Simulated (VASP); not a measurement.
# CoGa12O18 at 2 levels of theory: results, times and hardware

The system is a supercell of composition CoGa12O18 with a charge of +2 per cell. A run at the r²SCANh level (31 atoms, 1×1×1 k mesh) needed 29 min in VASP, with 4 MPI ranks on an Intel Xeon Platinum 8375C (Ice Lake).

Cell: 31 atoms, edges of 9.250, 5.877 and 6.416 Å, angles of 103.3°, 103.9° and 90°, 10.61 Å³ per atom. Single point with forces, stress and populations, run with VASP 6.6.1. Settings: plane waves to 580 eV with PAW (Co, Ga_d, O); a 1×1×1 k mesh; spin-polarised; total moment held. r²SCANh (PRECFOCK = Fast) took 29 min with 4 MPI ranks on an Intel Xeon Platinum 8375C (Ice Lake). Result: largest force 0.673 eV/Å, net moment 1.00 μB.

The forces show that the atoms are well away from equilibrium. The time of r²SCANh includes a first step with PBE, which took 4.2 min.

Cell: 31 atoms, edges of 9.250, 5.877 and 6.416 Å, angles of 103.3°, 103.9° and 90°, 10.61 Å³ per atom. Its atoms' positions may differ from those above. Single point with forces, stress, populations and fields on a grid, run with VASP 6.6.1. Settings: plane waves to 520 eV with PAW (Co, Ga_d, O); a 1×1×1 shifted k mesh; spin-polarised; symmetry off; total moment held. PBE took 12 min with 1 MPI rank on an Intel Xeon. Result: largest force 0.243 eV/Å, net moment 1.00 μB.

Each step of the r²SCANh run was launched with `mpirun -np 4 vasp_gam > vasp.out`.

Each time is the wall time of a single run on a host shared with other jobs, which makes it rough. The 1×1×1 mesh is coarse, and a denser one would cost more. The results hold for the settings shown, and need not be converged.
